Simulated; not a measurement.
# Zr3ZnN3: results and run times by method

The system is a crystal of composition Zr3ZnN3. A run at the r²SCAN level (7 atoms, 10×10×4 k mesh) needed 37 s, on 1 thread of an AMD EPYC 7R43 (Zen 3).

Cell: 7 atoms, space group P4/mmm, edges of 3.199, 3.199 and 8.911 Å, angles of 90°, 13.03 Å³ per atom. Single points with forces and stress, run with an electronic-structure code. Settings: no spin polarisation. Each run used 1 thread of an AMD EPYC 7R43 (Zen 3).

| Method | Basis | k mesh | Gap (eV) | Pressure (GPa) | Largest force (eV/Å) | Wall time |
| --- | --- | --- | --- | --- | --- | --- |
| PBE | PAW, 420 eV | 6×6×4 | none | −0.1 | 0.020 | 9.6 s |
| r²SCAN | PAW, 500 eV | 10×10×4 | none | −1.8 | 0.284 | 37 s |

No ratio is drawn from the two times, since the runs differ in settings.

The r²SCAN run was launched with `dft run input.yaml --threads 1 --pin off --max-ram 2560MiB --backend cpu --events-out ev --progress --plain --runs-dir out`.

Times are wall-clock times, each measured once on a shared host, where other jobs can slow it. The times of the program are those of a development build of December 2026. The results hold for the settings shown, and need not be converged.
